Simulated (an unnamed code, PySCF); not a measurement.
# The cost of calculations on C5H7F2

C5H7F2 (SMILES C=C[CH+]CC(F)F) has 14 atoms, and is taken here with a charge of +1 and with spin multiplicity 1. A run at the CCSD(T)/def2-SVP level (133 basis functions) took 22 s in the unnamed code, on 4 threads of an Arm Neoverse V1.

Neighbour distances: C–F 1.34 Å, C–C 1.37 to 1.53 Å, C–H 1.09 to 1.12 Å. Single points, run with the unnamed code. Hardware for each run: 4 threads of an Arm Neoverse V1.

| Method | Basis | Energy (hartree) | Correlation energy (hartree) | Wall time | Notes |
| --- | --- | --- | --- | --- | --- |
| MP2 | def2-TZVPP (315 functions) | −393.42642 | −1.27242 | 6.6 s | 7 frozen orbitals |
| CCSD(T) | def2-SVP (133 functions) | −392.78490 | −1.09623 | 22 s | 7 frozen orbitals |

No ratio is drawn from the two times, since the runs differ in settings.

Another geometry was used too. Neighbour distances: C–F 1.35 to 1.37 Å, C–C 1.39 to 1.57 Å, C–H 1.08 to 1.18 Å. The geometry need not be a minimum. NMR calculation, run with PySCF 2.14.0 (with in-house routines). Settings: pcSseg-1 (154 functions); density fitting; PBE0. Result: mean C shielding 18.7 ppm, mean H shielding 22.81 ppm, HOMO–LUMO gap 4.19 eV.

Another geometry was used too. Neighbour distances: C–F 1.33 to 1.34 Å, C–C 1.36 to 1.56 Å, C–H 1.08 to 1.11 Å. Single point, run with the unnamed code. Settings: def2-SVP (133 functions); no search from other starts. r²SCAN-D4 took 1.6 s on 4 threads of an Arm Neoverse V1. Result: energy −393.58793 hartree.

The CCSD(T)/def2-SVP run was launched with `dft run input.yaml --threads 4 --pin off --max-ram 7830MiB --events-out events.jsonl --progress --plain --runs-dir runs`.

Times are wall-clock times, each measured once on a shared host, where other jobs can slow it. The unnamed code was a development build of December 2026, and later builds may differ in speed. Unless noted, its times include a search for a lower state from other starts. Results belong to these settings; their convergence is not shown here.
